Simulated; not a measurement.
# The cost of calculations on CdSi2NH6F

CdSi2NH6F has 11 atoms, and is taken here as neutral and with spin multiplicity 1. A run at the r²SCAN-D4/def2-SVP level (125 basis functions) finished in 4.5 s, on 2 threads of an Arm Neoverse V1.

Neighbour distances include: Cd–Si 3.06 Å, Cd–F 1.97 Å, Cd–N 2.03 Å, Si–N 1.73 Å. Single points, computed with an electronic-structure code. Each one ran with 2 threads of an Arm Neoverse V1.
- r²SCAN-D4 (def2-SVP, 125 functions; no search from other starts; core potential): 4.5 s; energy −904.53732 hartree, HOMO–LUMO gap 2.08 eV
- HF (STO-3G, 61 functions): 1.5 s; energy −6138.07470 hartree

No cost ratio is given, since the runs differ in settings.

The r²SCAN-D4/def2-SVP run was launched with `dft run input.yaml --threads 2 --pin off --max-ram 5220MiB --events-out events.jsonl --progress --plain --runs-dir runs`.

Times are wall-clock times, each measured once on a host shared with other jobs, which makes it rough. The program was a development build of December 2026, and later builds may differ in speed. Unless noted, its times include a search for a lower state from other starts. The results hold for the settings shown, and need not be converged.
